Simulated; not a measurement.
# Timings for CH4KNS: HF and r²SCAN

CH4KNS has 8 atoms, and is taken here as neutral and with spin multiplicity 1. A run at the r²SCAN-D4/def2-SVP level (90 basis functions) finished in 1.9 s, on 2 threads of an Arm Neoverse V1.

Neighbour distances include: K–S 2.90 Å, K–N 2.42 Å, K–C 2.81 Å, N–S 1.66 Å. Single points, computed with an electronic-structure code. Each run used 2 threads of an Arm Neoverse V1.
- r²SCAN-D4 (def2-SVP, 90 functions; no search from other starts): 1.9 s; energy −1092.94317 hartree
- HF (STO-3G, 36 functions): 0.18 s; energy −1079.62528 hartree

No ratio is drawn from the two times, since the runs differ in settings.

The r²SCAN-D4/def2-SVP run was launched with `dft run input.yaml --threads 2 --pin off --max-ram 4350MiB --events-out events.jsonl --progress --plain --runs-dir runs`.

Each time is the wall time of a single run on a host shared with other jobs, which makes it rough. The times of the program are those of a development build of December 2026. Unless noted, its times include a search for a lower state from other starts. The results hold for the settings shown, and need not be converged.
